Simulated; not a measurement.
# The cost of calculations on CuGaTe2

The system is a crystal of composition CuGaTe2. A run at the HSE06 level (4 atoms, 4×4×2 k mesh) finished in 43 s, on 4 threads of an Arm Neoverse V2. Every run below took under a minute.

Cell: 4 atoms, space group P4/mmm, edges of 4.012, 4.012 and 5.636 Å, angles of 90°, 22.68 Å³ per atom. Single points with forces and stress, computed with an electronic-structure code. Settings: no spin polarisation. Each run used 4 threads of an Arm Neoverse V2.

| Method | Basis | k mesh | Gap (eV) | Pressure (GPa) | Wall time | Notes |
| --- | --- | --- | --- | --- | --- | --- |
| r²SCAN | PAW, 500 eV | 4×4×4 | none | 0.3 | 3.2 s | also fields on a grid |
| HSE06 | PAW, 420 eV | 4×4×2 | none | 0.8 | 43 s |  |

No ratio is drawn from the two times, since the runs differ in settings.

The HSE06 run was launched with `dft run input.yaml --threads 4 --pin off --max-ram 3686MiB --backend cpu --events-out ev --progress --plain --runs-dir out`.

Times are wall-clock times, each measured once on a shared host, where other jobs can slow it. The times of the program are those of a development build of December 2026. The 4×4×2 mesh is coarse, and a denser one would cost more. The results hold for the settings shown, and need not be converged.
